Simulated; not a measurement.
# How long does PBE0 take for Zr2N2?

Zr2N2 has 4 atoms, and is taken here with a charge of −1 and with spin multiplicity 2. A run at the PBE0-D4/def2-TZVPD level (154 basis functions) needed 6.5 s, on 4 threads of an Arm Neoverse V1, building on an earlier run. Every run below took under a minute.

Neighbour distances: Zr–Zr 2.74 Å, Zr–N 1.90 Å. Single points, run with an electronic-structure code. Settings: def2-TZVPD (154 functions); unrestricted; no search from other starts; core potential; started from an earlier run. Hardware for each run: 4 threads of an Arm Neoverse V1.

| Method | Energy (hartree) | Wall time |
| --- | --- | --- |
| PBE-D4 | −203.65235 | 3.6 s |
| r²SCAN-D4 | −203.71217 | 19 s |
| PBE0-D4 | −203.57114 | 6.5 s |

No ratio to PBE-D4 is drawn for r²SCAN-D4 or PBE0-D4, because of a start from an earlier run. The highest filled level lies above zero in at least one run, where the extra charge is then held only by the finite basis. ⟨S²⟩ of the unrestricted determinant reaches 0.90, against 0.75 for a pure spin state.

The PBE0-D4 run was launched with `dft run in.yaml --threads 4 --pin off --events-out ev --progress --plain --max-ram 3916MiB`.

Times are wall-clock times, each measured once on a host shared with other jobs, which makes it rough. The times of the program are those of a development build of December 2026. The results hold for the settings shown, and need not be converged.
